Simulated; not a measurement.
Timings for CHBN: PBE, CCSD(T) and more

CHBN has 4 atoms, and is taken here with a charge of +1 and with spin multiplicity 3, which need not be its ground state. A run at the CCSD(T)/def2-QZVPP level (201 basis functions) needed 3.4 min, on 4 threads of an Arm Neoverse V2. Every run below took under five minutes.

Neighbour distances: C–N 1.17 Å, B–C 1.44 Å, B–H 1.17 Å. Single points, computed with an electronic-structure code. Settings: unrestricted.

Method   Basis                       Energy (hartree)  Correlation energy (hartree)  Wall time  Hardware                                            Notes
LDA      cc-pVDZ (47 functions)      −116.61503        –                             3.6 s      1 thread, Arm Neoverse V2
PBE      cc-pVDZ (47 functions)      −117.57580        –                             10 s       1 thread, Arm Neoverse V2
r²SCAN   cc-pVDZ (47 functions)      −117.66691        –                             10 s       1 thread, Arm Neoverse V2
HF       cc-pVDZ (47 functions)      −117.09805        –                             1.2 s      1 thread, Arm Neoverse V2
B3LYP    cc-pVDZ (47 functions)      −117.73879        –                             3.3 s      1 thread, Arm Neoverse V2
PBE0     cc-pVDZ (47 functions)      −117.58732        –                             3.0 s      1 thread, Arm Neoverse V2
ωB97M-V  cc-pVDZ (47 functions)      −117.69229        –                             14 s       1 thread, Arm Neoverse V2
B2PLYP   cc-pVDZ (47 functions)      −117.61471        –                             5.5 s      1 thread, Arm Neoverse V2                           3 frozen orbitals
RPA@PBE  cc-pVDZ (47 functions)      −117.55316        −0.47897                      12 s       1 thread, Arm Neoverse V2                           3 frozen orbitals
CCSD(T)  cc-pVDZ (47 functions)      −117.40557        −0.30752                      8.0 s      1 thread, Arm Neoverse V2                           3 frozen orbitals
CCSD(T)  def2-TZVPP (107 functions)  −117.50526        −0.37221                      11 s       1 × NVIDIA H100 + 2 threads, AMD EPYC 7R13 (Zen 3)  3 frozen orbitals
CCSD(T)  def2-QZVPP (201 functions)  −117.53134        −0.39340                      3.4 min    4 threads, Arm Neoverse V2                          3 frozen orbitals

No ratio to PBE/cc-pVDZ is drawn for the higher levels, because of different hardware or settings or searches for a lower state.

The CCSD(T)/def2-QZVPP run was launched with:
    dft run in.yaml --threads 4 --pin off --events-out ev --progress --plain --max-ram 9574MiB

Times are wall-clock times, each measured once on a shared host, where other jobs can slow it. Other jobs may have used the GPU too. The times of the program are those of a development build of December 2026. Unless noted, its times include a search for a lower state from other starts. Results belong to these settings; their convergence is not shown here.
